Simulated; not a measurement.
# CH5NO: results and run times by method

CH5NO (SMILES [NH3+][CH]O) has 8 atoms, and is taken here with a charge of +1 and with spin multiplicity 2. A run at the CCSD(T)/def2-SVP level (67 basis functions) finished in 8.1 s, on 1 thread of an Arm Neoverse V1. Every run below took under ten seconds.

Neighbour distances include: C–O 1.32 Å, C–N 1.51 Å, O–H 0.97 Å, N–H 1.03 to 1.04 Å. Single points, run with an electronic-structure code. Settings: unrestricted. Each one ran with 1 thread of an Arm Neoverse V1.
- PBE0 (def2-TZVPD, 159 functions; also forces): 7.2 s; energy −170.64002 hartree
- MP2 (def2-TZVPP, 163 functions; 3 frozen orbitals): 3.9 s; energy −170.46173 hartree, correlation energy −0.59054 hartree
- CCSD(T) (def2-SVP, 67 functions; 3 frozen orbitals): 8.1 s; energy −170.18456 hartree, correlation energy −0.51655 hartree

No ratio to PBE0/def2-TZVPD is drawn for MP2/def2-TZVPP or CCSD(T)/def2-SVP, since the runs differ in settings.

Another geometry was used too. Neighbour distances include: C–O 1.32 Å, C–N 1.49 Å, O–H 0.97 Å, N–H 1.03 to 1.04 Å. Single point, computed with an electronic-structure code. Settings: def2-SVP (67 functions); unrestricted; no search from other starts. r²SCAN-D4 took 2.4 s on 1 thread of an Arm Neoverse V1. Result: energy −170.53695 hartree.

The CCSD(T)/def2-SVP run was launched with `dft run input.yaml --threads 1 --pin off --max-ram 2610MiB --events-out events.jsonl --progress --plain --runs-dir runs`.

Each time is the wall time of a single run on a host shared with other jobs, which makes it rough. The times of the program are those of a development build of December 2026. Unless noted, its times include a search for a lower state from other starts. Results belong to these settings; their convergence is not shown here.
